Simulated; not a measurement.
# The cost of calculations on CH7OSSi

CH7OSSi (SMILES CO[SiH2][SH2+]) has 11 atoms, and is taken here with a charge of +1 and with spin multiplicity 1. A run at the r²SCAN-D4/def2-SVP level (99 basis functions) took 1.8 s, on 2 threads of an Arm Neoverse V1.

Neighbour distances include: Si–S 2.47 Å, Si–O 1.57 Å, C–O 1.41 Å, S–H 1.33 to 1.34 Å. Single points, computed with an electronic-structure code. Hardware for each run: 2 threads of an Arm Neoverse V1.
- r²SCAN-D4 (def2-SVP, 99 functions; no search from other starts): 1.8 s; energy −804.55146 hartree
- HF (STO-3G, 35 functions): 0.14 s; energy −793.93132 hartree

No cost ratio is given, since the runs differ in settings.

The r²SCAN-D4/def2-SVP run was launched with `dft run input.yaml --threads 2 --pin off --max-ram 4350MiB --events-out events.jsonl --progress --plain --runs-dir runs`.

Times are wall-clock times, each measured once on a host shared with other jobs, which makes it rough. The program was a development build of December 2026, and later builds may differ in speed. Unless noted, its times include a search for a lower state from other starts. The results hold for the settings shown, and need not be converged.
